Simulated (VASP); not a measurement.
# What PBE and HSE06 cost for B2H3Br

The system is a crystal of composition B2H3Br. A run at the HSE06 level (6 atoms, 4×4×2 k mesh) needed 4.3 min in VASP, with 1 MPI rank on an Intel Xeon. Every run below took under five minutes.

Cell: 6 atoms, space group P-3m1, edges of 3.511, 3.511 and 5.954 Å, angles of 90°, 90° and 60°, 10.59 Å³ per atom. Single points with forces and stress, run with VASP 6.6.1. Settings: no spin polarisation. Each one ran with 1 MPI rank on an Intel Xeon.
- PBE (plane waves to 500 eV with PAW (B, Br, H); 6×6×3 mesh): 18 s; no gap, pressure −12.4 GPa, largest force 0.999 eV/Å
- HSE06 (plane waves to 420 eV with PAW (B, Br, H); 4×4×2 mesh): 4.3 min; no gap, pressure −13.6 GPa, largest force 0.922 eV/Å

No ratio is drawn from the two times, since the runs differ in settings. The forces show that the atoms are well away from equilibrium. The time of HSE06 includes a first step with PBE, which took 6.6 s.

Each step of the HSE06 run was launched with `mpirun -np 1 vasp_std > vasp.out`.

Times are wall-clock times, each measured once on a shared host, where other jobs can slow it. The 4×4×2 mesh is coarse, and a denser one would cost more. The results hold for the settings shown, and need not be converged.
